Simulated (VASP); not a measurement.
# DyTe: results and run times by method

The system is a crystal of composition DyTe. A run at the r²SCAN level (2 atoms, 7×7×7 k mesh) needed 63 min in VASP, with 1 MPI rank on an AMD EPYC (Zen 5).

Cell: 2 atoms, space group R-3m, edges of 5.345 Å, angles of 34.3°, 21.61 Å³ per atom. Single points with forces, stress and populations, run with VASP 6.6.1. Settings: a 7×7×7 k mesh; spin-polarised.
- PBE (plane waves to 600 eV with PAW (Dy, Te)): 14 min with 1 MPI rank on an AMD EPYC (Zen 5); no gap, pressure 22.8 GPa, net moment 4.67 μB
- PBEsol+U (plane waves to 520 eV with PAW (Dy, Te); U = 5 eV on Dy): 8.7 min with 1 MPI rank on an Intel Xeon 6975P-C (Granite Rapids); no gap, pressure 18.3 GPa, net moment 5.06 μB
- r²SCAN (plane waves to 800 eV with PAW (Dy, Te)): 63 min with 1 MPI rank on an AMD EPYC (Zen 5); no gap, pressure 23.9 GPa, net moment 4.90 μB

No ratio to PBE is drawn for r²SCAN, since the runs differ in settings. The time of r²SCAN includes a first step with PBE, which took 14 min.

Each step of the r²SCAN run was launched with `mpirun -np 1 vasp_std > vasp.out`.

Each time is the wall time of a single run on a host shared with other jobs, which makes it rough. Some runs may not have reached the lowest state. The results hold for the settings shown, and need not be converged.
